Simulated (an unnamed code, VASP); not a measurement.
# The cost of calculations on C2H3ClO

The system is C2H3ClO in a periodic box. A run at the HSE06-D3(BJ) level (7 atoms, 1×1×1 k mesh) finished in 8.9 s in the unnamed code, on one NVIDIA H100 GPU and 2 threads of an AMD EPYC 7R13 (Zen 3).

Cell: 7 atoms, edges of 14.019, 14.519 and 15.019 Å, angles of 90°. Single points, computed with the unnamed code. Settings: a 1×1×1 k mesh; no spin polarisation. Hardware for each run: one NVIDIA H100 GPU and 2 threads of an AMD EPYC 7R13 (Zen 3).

| Method | Basis | Gap (eV) | Largest force (eV/Å) | Wall time | Notes |
| --- | --- | --- | --- | --- | --- |
| PBE | PAW, 420 eV | 4.78 | 0.016 | 5.3 s | also forces |
| PBEsol | PAW, 420 eV | 4.76 | 0.304 | 5.0 s | also forces |
| r²SCAN | PAW, 500 eV | 5.35 | 0.867 | 14 s | also forces |
| HSE06-D3(BJ) | PAW, 420 eV | 6.62 | – | 8.9 s |  |

No ratio to PBE is drawn for r²SCAN or HSE06-D3(BJ), since the runs differ in settings. The gap is 1.84 eV wider with HSE06-D3(BJ) than with PBE.

The cell is the same as above. Single points with forces and stress, run with VASP 6.6.1. Settings: a 1×1×1 k mesh; no spin polarisation. Each run used 1 MPI rank on an AMD EPYC (Zen 5).

| Method | Basis | Gap (eV) | Largest force (eV/Å) |
| --- | --- | --- | --- |
| PBE | PAW (C, Cl, H, O), 520 eV | 4.78 | 0.661 |
| r²SCAN | PAW (C, Cl, H, O), 580 eV | 5.35 | 0.277 |
| HSE06-D3(BJ) | PAW (C, Cl, H, O), 520 eV | 6.62 | 0.636 |

The gap is 1.84 eV wider with HSE06-D3(BJ) than with PBE.

Each step of the HSE06-D3(BJ) (VASP) run was launched with `mpirun -np 1 vasp_gam > vasp.out`.

Times are wall-clock times, each measured once on a host shared with other jobs, which makes it rough. Other jobs may have used the GPU too. The times of the unnamed code are those of a development build of December 2026. Gaps lie between the cell's highest filled and lowest empty level on the k mesh. Results belong to these settings; their convergence is not shown here.
